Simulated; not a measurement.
# MgSi2NH7: results and run times by method

MgSi2NH7 has 11 atoms, and is taken here as neutral and with spin multiplicity 1. A run at the r²SCAN-D4/def2-SVP level (103 basis functions) finished in 2.6 s, on 2 threads of an Arm Neoverse V2. Every run below took under ten seconds.

Neighbour distances include: Si–Si 2.35 Å, Mg–Si 2.69 Å, Si–N 1.72 Å, Si–H 1.47 to 1.49 Å. Single points, run with an electronic-structure code. Each one ran with 2 threads of an Arm Neoverse V2.

| Method | Basis | Energy (hartree) | HOMO–LUMO gap (eV) | Wall time | Notes |
| --- | --- | --- | --- | --- | --- |
| r²SCAN-D4 | def2-SVP (103 functions) | −837.54021 | 1.96 | 2.6 s | no search from other starts |
| HF | STO-3G (39 functions) | −826.03750 | – | 0.14 s |  |

No ratio is drawn from the two times, since the runs differ in settings.

The r²SCAN-D4/def2-SVP run was launched with `dft run input.yaml --threads 2 --pin off --max-ram 5220MiB --events-out events.jsonl --progress --plain --runs-dir runs`.

Each time is the wall time of a single run on a shared host, where other jobs can slow it. The times of the program are those of a development build of December 2026. Unless noted, its times include a search for a lower state from other starts. The results hold for the settings shown, and need not be converged.
